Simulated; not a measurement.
How long does HSE06 take for Si32C31As?

The system is a supercell of composition Si32C31As. A run at the HSE06 level (64 atoms, 1×1×1 shifted k mesh) needed 4.1 min, on 7 threads of an Arm Neoverse V2. Every run below took under five minutes.

Cell: 64 atoms, edges of 8.714 Å, angles of 90°, 10.34 Å³ per atom. Single points with forces, populations and analysis of states, computed with an electronic-structure code. Settings: a 1×1×1 shifted k mesh; spin-polarised; symmetry off. Each one ran with 7 threads of an Arm Neoverse V2.

Method  Basis        Gap (eV)  Largest force (eV/Å)  Net moment (μB)  Wall time
r²SCAN  PAW, 500 eV  0.27      0.198                 1.00             45 s
HSE06   PAW, 420 eV  –         0.118                 –                4.1 min

No ratio is drawn from the two times, since the runs differ in settings. At one k point in this cell, the results of HSE06 may be off.

The HSE06 run was launched with:
    dft run in.yaml --threads 7 --pin off --max-ram 13300MiB --runs-dir r --events-out ev --progress --plain

Times are wall-clock times, each measured once on a shared host, where other jobs can slow it. The program was a development build of December 2026, and later builds may differ in speed. With spin, its times can include a search for a lower state. Gaps lie between the cell's highest filled and lowest empty level on the k mesh. The 1×1×1 mesh is coarse, and a denser one would cost more. The results hold for the settings shown, and need not be converged.
